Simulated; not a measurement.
# How long does r²SCAN take for SnSiH4OCl?

SnSiH4OCl (SMILES O[SiH]Cl.[SnH2]) has 8 atoms, and is taken here as neutral and with spin multiplicity 2. A run at the r²SCAN-D4/def2-SVP level (96 basis functions) needed 2.5 s, on 2 threads of an Intel Xeon Platinum 8375C (Ice Lake). Every run below took under ten seconds.

Neighbour distances include: Si–Cl 2.00 Å, Si–O 1.64 Å, Sn–H 1.83 Å, Si–H 1.46 Å. No bond of normal length joins SiH2OCl and SnH2, which come within 2.60 Å. Single points, computed with an electronic-structure code. Settings: unrestricted. Each one ran with 2 threads of an Intel Xeon Platinum 8375C (Ice Lake).
- r²SCAN-D4 (def2-SVP, 96 functions; no search from other starts; core potential): 2.5 s; energy −1041.31064 hartree
- HF (STO-3G, 54 functions): 2.4 s; energy −6779.59129 hartree

No cost ratio is given, since the runs differ in settings.

The r²SCAN-D4/def2-SVP run was launched with `dft run input.yaml --threads 2 --pin off --max-ram 4350MiB --events-out events.jsonl --progress --plain --runs-dir runs`.

Each time is the wall time of a single run on a host shared with other jobs, which makes it rough. The times of the program are those of a development build of December 2026. Unless noted, its times include a search for a lower state from other starts. The results hold for the settings shown, and need not be converged.
